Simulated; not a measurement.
# C4H2FNO2 at 3 levels of theory: results, times and hardware

C4H2FNO2 (SMILES O=c1cc(F)nco1) has 10 atoms, and is taken here as neutral and with spin multiplicity 1. A run at the CCSD(T)/def2-SVP level (122 basis functions) finished in 28 s, on 2 threads of an Intel Xeon at 2.7 GHz. Every run below took under a minute.

Neighbour distances include: C–F 1.31 Å, C–O 1.19 to 1.43 Å, C–N 1.28 to 1.35 Å, C–C 1.36 to 1.44 Å. Single points, computed with an electronic-structure code. Each run used 2 threads of an Intel Xeon at 2.7 GHz.

| Method | Basis | Energy (hartree) | Correlation energy (hartree) | Wall time | Notes |
| --- | --- | --- | --- | --- | --- |
| MP2 | def2-TZVPP (276 functions) | −457.92508 | −1.49930 | 13 s | 8 frozen orbitals |
| CCSD(T) | def2-SVP (122 functions) | −457.14266 | −1.26315 | 28 s | 8 frozen orbitals |

No cost ratio is given, since the runs differ in settings.

Another geometry was used too. Neighbour distances include: C–F 1.33 Å, C–O 1.19 to 1.41 Å, C–N 1.28 to 1.36 Å, C–C 1.35 to 1.45 Å. Single point, computed with an electronic-structure code. Settings: def2-SVP (122 functions); no search from other starts. r²SCAN-D4 took 2.2 s on 2 threads of an Intel Xeon at 2.7 GHz. Result: energy −458.09014 hartree.

The CCSD(T)/def2-SVP run was launched with `dft run input.yaml --threads 2 --pin off --max-ram 4350MiB --events-out events.jsonl --progress --plain --runs-dir runs`.

Times are wall-clock times, each measured once on a shared host, where other jobs can slow it. The times of the program are those of a development build of December 2026. Unless noted, its times include a search for a lower state from other starts. The results hold for the settings shown, and need not be converged.
